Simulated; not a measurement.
# C8H20Ge at 3 levels of theory: results, times and hardware

C8H20Ge has 29 atoms, and is taken here with a charge of +1 and with spin multiplicity 2. A run at the PBE0-D4/def2-TZVP level (416 basis functions) took 44 s, on 4 threads of an Arm Neoverse V2. Every run below took under five minutes.

Neighbour distances: Ge–C 1.97 Å, C–C 1.53 Å, C–H 1.10 Å. Single points, computed with an electronic-structure code. Settings: def2-TZVP (416 functions); unrestricted; no search from other starts. Each one ran with 4 threads of an Arm Neoverse V2.
- PBE-D4 (started from an earlier run): 18 s; energy −2392.95536 hartree
- HF (started from an earlier run): 2.6 min; energy −2389.75860 hartree
- PBE0-D4: 44 s; energy −2393.05930 hartree

No ratio to PBE-D4 is drawn for PBE0-D4, since the runs differ in settings.

The PBE0-D4 run was launched with `dft run in.yaml --threads 4 --pin off --events-out ev --progress --plain --max-ram 6963MiB`.

Each time is the wall time of a single run on a shared host, where other jobs can slow it. The program was a development build of December 2026, and later builds may differ in speed. Results belong to these settings; their convergence is not shown here.
